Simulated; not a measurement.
# W4 at 9 levels of theory: results, times and hardware

W4 has 4 atoms, and is taken here as neutral and with spin multiplicity 5, which need not be its ground state. A run at the RPA@PBE/def2-TZVP level (160 basis functions) finished in 11 s, on 4 threads of an Arm Neoverse V2, building on an earlier run.

Neighbour distances: W–W 2.34 to 3.59 Å. Single points, computed with an electronic-structure code. Settings: def2-TZVP (160 functions); unrestricted; no search from other starts; core potential; started from an earlier run. Each one ran with 4 threads of an Arm Neoverse V2.

| Method | Energy (hartree) | Correlation energy (hartree) | Wall time | Notes |
| --- | --- | --- | --- | --- |
| LDA | −267.80276 | – | 3.6 s |  |
| PBE-D4 | −268.38655 | – | 6.0 s |  |
| B97M-V | −268.10989 | – | 23 s |  |
| r²SCAN-D4 | −268.31096 | – | 15 s |  |
| PBE0-D4 | −268.10835 | – | 11 s |  |
| r²SCAN0-D4 | −268.03960 | – | 38 s |  |
| ωB97X-V | −267.87081 | – | 71 s |  |
| PBE-QIDH | −267.56606 | – | 16 s | no frozen orbitals |
| RPA@PBE | −267.23728 | −2.21386 | 11 s | no frozen orbitals |

No ratio to PBE-D4 is drawn for the higher levels, because of a start from an earlier run. ⟨S²⟩ of the unrestricted determinant reaches 9.28, against 6.00 for a pure spin state.

The RPA@PBE run was launched with `dft run in.yaml --threads 4 --pin off --events-out ev --progress --plain --max-ram 3916MiB`.

Each time is the wall time of a single run on a shared host, where other jobs can slow it. The program was a development build of December 2026, and later builds may differ in speed. The results hold for the settings shown, and need not be converged.
